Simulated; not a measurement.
# KNaSiH3F: results and run times by method

KNaSiH3F (SMILES F[SiH3].[Na][K]) has 7 atoms, and is taken here as neutral and with spin multiplicity 1. A run at the CCSD(T)/pcseg-1 level (81 basis functions) needed 16 s, on 1 thread of an Intel Xeon at 2.5 GHz (Skylake/Cascade Lake). Every run below took under a minute.

Neighbour distances: K–Na 3.07 Å, Si–F 1.63 Å, Si–H 1.45 to 1.46 Å. No bond of normal length joins KNa and SiH3F, which come within 3.61 Å. Single points, computed with an electronic-structure code. Settings: pcseg-1 (81 functions). Hardware for each run: 1 thread of an Intel Xeon at 2.5 GHz (Skylake/Cascade Lake).
- HF: 4.8 s; energy −1151.00344 hartree
- revPBE0-D3(BJ): 9.1 s; energy −1153.04198 hartree
- CCSD(T) (12 frozen orbitals): 16 s; energy −1151.47257 hartree, correlation energy −0.46913 hartree

No ratio to HF is drawn for revPBE0-D3(BJ) or CCSD(T), because of different settings or possibly different loads on the hosts.

The CCSD(T) run was launched with `dft run in.yaml --threads 1 --pin off --max-ram 2610MiB --events-out events.jsonl --progress --plain --runs-dir runs`.

Times are wall-clock times, each measured once on a shared host, where other jobs can slow it. The program was a development build of December 2026, and later builds may differ in speed. Unless noted, its times include a search for a lower state from other starts. Results belong to these settings; their convergence is not shown here.
